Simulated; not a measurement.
# Timings for ZnBSnSiH3: HF and r²SCAN

ZnBSnSiH3 has 7 atoms, and is taken here as neutral and with spin multiplicity 1. A run at the r²SCAN-D4/def2-SVP level (104 basis functions) needed 3.0 s, on 2 threads of an Arm Neoverse V2. Every run below took under ten seconds.

Neighbour distances include: Sn–Si 2.60 Å, Zn–Si 2.76 Å, Zn–B 2.01 Å, B–Si 1.85 Å. No bond of normal length joins ZnBSnSiH2 and H, which come within 2.17 Å. Single points, computed with an electronic-structure code. Each one ran with 2 threads of an Arm Neoverse V2.

| Method | Basis | Energy (hartree) | HOMO–LUMO gap (eV) | Wall time | Notes |
| --- | --- | --- | --- | --- | --- |
| r²SCAN-D4 | def2-SVP (104 functions) | −2309.35197 | 0.38 | 3.0 s | no search from other starts; core potential |
| HF | STO-3G (62 functions) | −8032.10424 | – | 4.8 s |  |

No ratio is drawn from the two times, since the runs differ in settings.

The r²SCAN-D4/def2-SVP run was launched with `dft run input.yaml --threads 2 --pin off --max-ram 4350MiB --events-out events.jsonl --progress --plain --runs-dir runs`.

Each time is the wall time of a single run on a shared host, where other jobs can slow it. The program was a development build of December 2026, and later builds may differ in speed. Unless noted, its times include a search for a lower state from other starts. The results hold for the settings shown, and need not be converged.
